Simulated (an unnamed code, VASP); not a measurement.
# CaCo: results and run times by method

The system is a crystal of composition CaCo. A relaxation of cell and atoms at the r²SCAN level (2 atoms, 12×12×12 k mesh) needed 2.0 min in the unnamed code, on 1 thread of an Arm Neoverse V1.

Starting cell: 2 atoms, space group Pm-3m, edges of 3.545 Å, angles of 90°, 22.28 Å³ per atom. Relaxation of cell and atoms, run with the unnamed code. Further output: populations. Settings: plane waves to 500 eV with PAW; a 12×12×12 k mesh; spin-polarised. r²SCAN took 2.0 min on 1 thread of an Arm Neoverse V1. Result: relaxed volume 22.87 Å³/atom, no gap, net moment 1.47 μB.

Another cell: 2 atoms, space group Pm-3m, edges of 3.385 Å, angles of 90°, 19.40 Å³ per atom. Single point with fields on a grid, computed with VASP 6.6.1. Settings: plane waves to 600 eV with PAW (Ca_sv, Co); a 12×12×12 k mesh; no spin polarisation; PBE. Result: no gap, pressure 0.0 GPa.

The r²SCAN run was launched with `dft run input.yaml --threads 1 --pin off --max-ram 2560MiB --backend cpu --events-out ev --progress --plain --runs-dir out`.

Each time is the wall time of a single run on a host shared with other jobs, which makes it rough. The unnamed code was a development build of December 2026, and later builds may differ in speed. With spin, its times can include a search for a lower state. Some runs may not have reached the lowest state. The results hold for the settings shown, and need not be converged.
